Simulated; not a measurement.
# The cost of calculations on C2H4NSi

C2H4NSi has 8 atoms, and is taken here with a charge of −1 and with spin multiplicity 1. A run at the ωB97M-V/cc-pVDZ level (80 basis functions) needed 3.3 s, on 2 threads of an AMD EPYC 7R13 (Zen 3).

Neighbour distances: Si–C 1.84 to 1.86 Å, C–N 1.16 Å, Si–H 1.48 Å, C–H 1.09 Å. Single point with forces, computed with an electronic-structure code. Settings: cc-pVTZ (180 functions). revPBE0-D3(BJ) took 3.1 s on 2 threads of an AMD EPYC 7R13 (Zen 3). Result: energy −422.81337 hartree.

Another geometry was used too. Neighbour distances: Si–C 1.80 to 2.03 Å, C–N 1.21 Å, Si–H 1.55 Å, C–H 1.03 to 1.15 Å. The geometry need not be a minimum. Single point, run with an electronic-structure code. Settings: cc-pVDZ (80 functions). ωB97M-V took 3.3 s on 2 threads of an AMD EPYC 7R13 (Zen 3). Result: energy −422.77374 hartree.

The ωB97M-V/cc-pVDZ run was launched with `dft run in.yaml --threads 2 --pin off --events-out ev --progress --plain --max-ram 20480MiB --backend cpu`.

Times are wall-clock times, each measured once on a host shared with other jobs, which makes it rough. The program was a development build of December 2026, and later builds may differ in speed. Unless noted, its times include a search for a lower state from other starts. The results hold for the settings shown, and need not be converged.
